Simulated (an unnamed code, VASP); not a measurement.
TiCu2Al at 2 levels of theory: results, times and hardware

The system is a crystal of composition TiCu2Al. A relaxation of cell and atoms at the r²SCAN level (4 atoms, 14×14×14 k mesh) finished in 2.0 min in the unnamed code, on 1 thread of an Arm Neoverse V1.

Starting cell: 4 atoms, space group Fm-3m, edges of 4.266 Å, angles of 60°, 13.73 Å³ per atom. Relaxation of cell and atoms, computed with the unnamed code. Settings: plane waves to 500 eV with PAW; a 14×14×14 k mesh; no spin polarisation. r²SCAN took 2.0 min on 1 thread of an Arm Neoverse V1. Result: relaxed volume 13.37 Å³/atom, no gap.

Another cell: 4 atoms, space group Fm-3m, edges of 4.259 Å, angles of 60°, 13.66 Å³ per atom. Single point with field gradients, run with VASP 6.6.1. Settings: plane waves to 520 eV with PAW (Al, Cu, Ti_sv); a 10×10×10 k mesh; no spin polarisation; PBE. Result: no gap, pressure 0.9 GPa.

The r²SCAN run was launched with:
    dft run input.yaml --threads 1 --pin off --max-ram 2560MiB --backend cpu --events-out ev --progress --plain --runs-dir out

Each time is the wall time of a single run on a host shared with other jobs, which makes it rough. The unnamed code was a development build of December 2026, and later builds may differ in speed. Results belong to these settings; their convergence is not shown here.
